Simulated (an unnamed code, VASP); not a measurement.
# What r²SCAN cost for BePbBr6

The system is a crystal of composition BePbBr6. A relaxation of cell and atoms at the r²SCAN+rVV10 level (8 atoms, 4×6×4 k mesh) needed 2.1 h in VASP, with 4 MPI ranks on an Intel Xeon Platinum 8375C (Ice Lake).

Starting cell: 8 atoms, space group R-3, edges of 6.486, 6.482 and 6.926 Å, angles of 62.1°, 90° and 60°, 26.53 Å³ per atom. Relaxation of cell and atoms, run with VASP 6.6.1. Settings: plane waves to 660 eV with PAW (Be, Br, Pb_d); a 4×6×4 k mesh; no spin polarisation. r²SCAN+rVV10 took 2.1 h with 4 MPI ranks on an Intel Xeon Platinum 8375C (Ice Lake). Result: relaxed volume 26.74 Å³/atom, gap 0.35 eV.

The time of r²SCAN+rVV10 includes a first relaxation with PBE, which took 35 min.

Starting cell: 8 atoms, space group P-1, edges of 6.855, 6.991 and 7.305 Å, angles of 62.5°, 89.8° and 61.6°, 32.85 Å³ per atom. Relaxation of cell and atoms, run with the unnamed code. Further output: fields on a grid. Settings: plane waves to 420 eV with PAW; a 4×4×4 k mesh; no spin polarisation; PBEsol. Result: relaxed volume 26.53 Å³/atom, gap 0.10 eV.

Each step of the r²SCAN+rVV10 run was launched with `mpirun -np 4 vasp_std > vasp.out`.

Times are wall-clock times, each measured once on a host shared with other jobs, which makes it rough. Gaps are read on the k mesh, which can miss the band edges. Results belong to these settings; their convergence is not shown here.
